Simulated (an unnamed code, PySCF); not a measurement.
# C5H2FNS at 3 levels of theory: results, times and hardware

C5H2FNS (SMILES C#Cc1ncc(F)s1) has 10 atoms, and is taken here as neutral and with spin multiplicity 1.

Neighbour distances include: C–S 1.73 to 1.77 Å, C–F 1.33 Å, C–N 1.29 to 1.34 Å, C–C 1.20 to 1.40 Å. Single points, run with the unnamed code. Each run used 2 threads of an Intel Xeon at 2.7 GHz.
- r²SCAN-D4 (def2-SVP, 126 functions; no search from other starts): 2.5 s; energy −743.83063 hartree
- HF (STO-3G, 46 functions): 0.47 s; energy −733.02428 hartree

No cost ratio is given, since the runs differ in settings.

Neighbour distances include: C–S 1.73 to 1.77 Å, C–F 1.33 Å, C–N 1.29 to 1.34 Å, C–C 1.20 to 1.40 Å. NMR calculation with field gradients and fields on a grid, run with PySCF 2.14.0 (with in-house routines). Settings: pcSseg-1 (153 functions); density fitting; PBE0. Result: mean C shielding 63.2 ppm, mean H shielding 26.47 ppm, HOMO–LUMO gap 5.32 eV.

The r²SCAN-D4/def2-SVP run was launched with `dft run input.yaml --threads 2 --pin off --max-ram 4350MiB --events-out events.jsonl --progress --plain --runs-dir runs`.

Each time is the wall time of a single run on a shared host, where other jobs can slow it. The times of the unnamed code are those of a development build of December 2026. Unless noted, its times include a search for a lower state from other starts. The results hold for the settings shown, and need not be converged.
